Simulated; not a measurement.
# The cost of calculations on CHF3Li

CHF3Li has 6 atoms, and is taken here with a charge of +1 and with spin multiplicity 1. A run at the CCSD(T)/def2-TZVPPD level (196 basis functions) finished in 32 s, on 4 threads of an Intel Xeon Platinum 8259CL (Cascade Lake). Every run below took under a minute.

Neighbour distances: C–F 1.29 to 1.37 Å, Li–F 1.85 Å, Li–C 2.37 Å, C–H 1.09 Å. Single points, run with an electronic-structure code. Settings: def2-TZVPPD (196 functions). Hardware for each run: 4 threads of an Intel Xeon Platinum 8259CL (Cascade Lake).

| Method | Energy (hartree) | Correlation energy (hartree) | HOMO–LUMO gap (eV) | Wall time | Notes |
| --- | --- | --- | --- | --- | --- |
| PBE-D4 | −345.35450 | – | – | 1.1 s |  |
| r²SCAN-D4 | −345.56034 | – | – | 2.0 s |  |
| B3LYP-D4 | −345.71327 | – | – | 1.9 s |  |
| PBE0-D4 | −345.35921 | – | 12.12 | 1.8 s |  |
| ωB97M-V | −345.61529 | – | – | 4.9 s |  |
| CCSD(T) | −345.17101 | −0.98295 | – | 32 s | 4 frozen orbitals |

With matching settings and hardware, r²SCAN-D4 took about 1.8 times as long as PBE-D4, ωB97M-V about 4.3 times and CCSD(T) about 27 times.

The CCSD(T) run was launched with `dft run in.yaml --threads 4 --pin off --events-out ev --progress --plain --max-ram 9574MiB`.

Each time is the wall time of a single run on a host shared with other jobs, which makes it rough. The times of the program are those of a development build of December 2026. Unless noted, its times include a search for a lower state from other starts. Results belong to these settings; their convergence is not shown here.
